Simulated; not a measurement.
# The cost of calculations on CH4FOSi

CH4FOSi (SMILES CO[SiH]F) has 8 atoms, and is taken here as neutral and with spin multiplicity 2. A run at the CCSD(T)/def2-TZVPP level (191 basis functions) needed 1.8 min, on 4 threads of an Arm Neoverse V2. Every run below took under five minutes.

Neighbour distances include: Si–F 1.61 Å, Si–O 1.63 Å, C–O 1.41 Å, Si–H 1.49 Å. Single points, computed with an electronic-structure code. Settings: unrestricted. Hardware for each run: 4 threads of an Arm Neoverse V2.

| Method | Basis | Energy (hartree) | Correlation energy (hartree) | Dipole (D) | Wall time | Notes |
| --- | --- | --- | --- | --- | --- | --- |
| LDA | def2-TZVPP (191 functions) | −502.50166 | – | – | 0.80 s |  |
| BLYP-D4 | def2-TZVPP (191 functions) | −505.18859 | – | – | 1.4 s |  |
| B97M-V | def2-TZVPP (191 functions) | −505.08173 | – | – | 6.5 s |  |
| r²SCAN-D4 | def2-TZVPP (191 functions) | −505.09318 | – | 1.48 | 3.6 s | also forces |
| HSE06-D4 | def2-TZVPP (191 functions) | −504.85771 | – | – | 2.2 s |  |
| PBE0-D4 | def2-TZVPP (191 functions) | −504.87437 | – | – | 1.9 s |  |
| r²SCAN0-D4 | def2-TZVPP (191 functions) | −505.06123 | – | – | 3.9 s |  |
| PBE-QIDH | def2-TZVPP (191 functions) | −504.75903 | – | – | 2.7 s | 8 frozen orbitals |
| MP2 | def2-TZVPD (196 functions) | −504.34911 | −0.75104 | – | 6.0 s | 8 frozen orbitals; also forces |
| RPA@PBE | def2-TZVPP (191 functions) | −504.76417 | −1.22194 | – | 3.3 s | 8 frozen orbitals |
| CCSD(T) | def2-TZVPP (191 functions) | −504.40697 | −0.80900 | – | 1.8 min | 8 frozen orbitals |

No ratio to LDA/def2-TZVPP is drawn for the higher levels, because of different settings or searches for a lower state.

The CCSD(T)/def2-TZVPP run was launched with `dft run in.yaml --threads 4 --pin off --events-out ev --progress --plain --max-ram 10444MiB`.

Each time is the wall time of a single run on a shared host, where other jobs can slow it. The program was a development build of December 2026, and later builds may differ in speed. Unless noted, its times include a search for a lower state from other starts. The results hold for the settings shown, and need not be converged.
